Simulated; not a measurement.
# MgB6: results and run times by method

MgB6 has 7 atoms, and is taken here as neutral and with spin multiplicity 1. A run at the CCSD(T)/def2-TZVPP level (218 basis functions) finished in 1.8 min, on 4 threads of an Intel Xeon at 2.7 GHz, building on an earlier run.

Neighbour distances: Mg–B 2.12 Å, B–B 1.52 to 1.90 Å. Single points, computed with an electronic-structure code. Settings: no search from other starts; started from an earlier run. Each one ran with 4 threads of an Intel Xeon at 2.7 GHz.

| Method | Basis | Energy (hartree) | Correlation energy (hartree) | HOMO–LUMO gap (eV) | Dipole (D) | Wall time | Notes |
| --- | --- | --- | --- | --- | --- | --- | --- |
| LDA | def2-TZVP (218 functions) | −346.37651 | – | 0.56 | – | 1.7 s |  |
| PBE-D4 | def2-TZVP (218 functions) | −348.61683 | – | 0.58 | 7.43 | 2.7 s | also forces |
| r²SCAN-D4 | def2-TZVP (218 functions) | −348.83328 | – | 0.71 | – | 3.9 s |  |
| HF | def2-TZVP (218 functions) | −347.40944 | – | 5.32 | – | 2.1 s |  |
| BHLYP-D4 | def2-TZVP (218 functions) | −348.85583 | – | 2.94 | – | 4.7 s |  |
| CAM-B3LYP-D4 | def2-TZVP (218 functions) | −348.81099 | – | 3.51 | – | 4.7 s |  |
| r²SCANh-D4 | def2-TZVP (218 functions) | −348.82092 | – | 1.17 | – | 4.8 s |  |
| MP2 | def2-TZVP (218 functions) | −348.20209 | −0.79264 | – | – | 11 s | 7 frozen orbitals |
| RPA@PBE | def2-TZVP (218 functions) | −348.62852 | −1.27733 | – | – | 6.0 s | 7 frozen orbitals |
| CCSD(T) | def2-TZVPP (218 functions) | −348.27243 | −0.86298 | – | – | 1.8 min | 7 frozen orbitals |

No ratio to PBE-D4/def2-TZVP is drawn for the higher levels, since the runs differ in settings.

The CCSD(T)/def2-TZVPP run was launched with `dft run in.yaml --threads 4 --pin off --events-out ev --progress --plain --max-ram 8704MiB`.

Times are wall-clock times, each measured once on a shared host, where other jobs can slow it. The program was a development build of December 2026, and later builds may differ in speed. Results belong to these settings; their convergence is not shown here.
